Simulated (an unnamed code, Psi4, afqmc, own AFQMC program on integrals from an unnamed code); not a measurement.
# The cost of calculations on HF2

HF2 has 3 atoms, and is taken here as neutral and with spin multiplicity 2.

No bond of normal length joins F, H and F, which come within 1.14 Å. Single points, run with the unnamed code. Settings: STO-3G (11 functions); unrestricted. Hardware for each run: 1 thread of an Arm Neoverse V1.

| Method | Energy (hartree) | Correlation energy (hartree) | Wall time | Notes |
| --- | --- | --- | --- | --- |
| PBE | −197.04420 | – | 2.6 s |  |
| SVWN5 | −195.90948 | – | 1.5 s |  |
| r²SCAN | −197.18161 | – | 15 s |  |
| HF | −196.52375 | – | 0.10 s |  |
| B3LYP | −197.20934 | – | 2.2 s |  |
| HSE06 | −197.05907 | – | 2.9 s |  |
| ωB97M-V | −197.22279 | – | 10 s |  |
| B2PLYP | −197.00429 | – | 2.0 s | 2 frozen orbitals |
| MP2 | −196.54279 | −0.01904 | 0.10 s | 2 frozen orbitals |
| RPA@PBE | −196.65809 | −0.25019 | 4.8 s | 2 frozen orbitals |
| CCSD(T) | −196.56328 | −0.03954 | 0.16 s | 2 frozen orbitals |
| CCSDT | −196.56334 | −0.03959 | 0.30 s | 2 frozen orbitals |
| CCSDT(Q) | −196.56334 | −0.03959 | 0.42 s | 2 frozen orbitals |
| CCSDTQ | −196.56334 | −0.03959 | 3.3 s | 2 frozen orbitals |
| full CI | −196.56334 | – | 0.14 s | 2 frozen orbitals |

No ratio to PBE is drawn for the higher levels, because of different settings or searches for a lower state.

No bond of normal length joins F, H and F, which come within 1.14 Å. The geometry need not be a minimum. Single point, computed with afqmc (an in-house AFQMC program). Settings: def2-TZVPD (89 functions); unrestricted; 15 correlated electrons; integrals made beforehand; AFQMC/CISD (phaseless, with the CISD trial state; statistical error 0.22 millihartree). Result: energy −199.93485 hartree.

No bond of normal length joins F, H and F, which come within 1.14 Å. Single points, computed with Psi4 1.11. Settings: unrestricted. Each one ran with 1 thread of an Intel Xeon 6975P-C (Granite Rapids).

| Method | Basis | Energy (hartree) | Correlation energy (hartree) | Notes |
| --- | --- | --- | --- | --- |
| revPBE | cc-pVTZ (74 functions) | −200.17997 | – |  |
| r²SCAN | cc-pVTZ (74 functions) | −200.15328 | – |  |
| ωB97M-V | cc-pVTZ (74 functions) | −200.16530 | – |  |
| B2PLYP | cc-pVTZ (74 functions) | −200.11276 | – | 2 frozen orbitals; density fitting for correlation |
| MP2 | aug-cc-pwCVTZ (141 functions) | −247.95437 | −0.52326 | 2 frozen orbitals; sfX2C; density fitting; density fitting for correlation |

No ratio to revPBE/cc-pVTZ is drawn for the higher levels, since the runs differ in settings.

The AFQMC/CISD/def2-TZVPD run was launched with `afqmc ham --method phaseless --trial cisd --walkers 1400 --populations 20 --least-time 60 --time-step 0.005 --steps-per-block 50 --equilibration-blocks 28 --max-blocks 4000 --target-error 0.00023 --factor-cut 1e-05 --start spin_pure --seed 2291 --release-times 0.24,0.51,0.99,1.5 --release-step 0.03 --release-every 4 --taylor-order 6`.

Times are wall-clock times, each measured once on a host shared with other jobs, which makes it rough. The times of the unnamed code are those of a development build of December 2026. Unless noted, its times include a search for a lower state from other starts. Results belong to these settings; their convergence is not shown here.
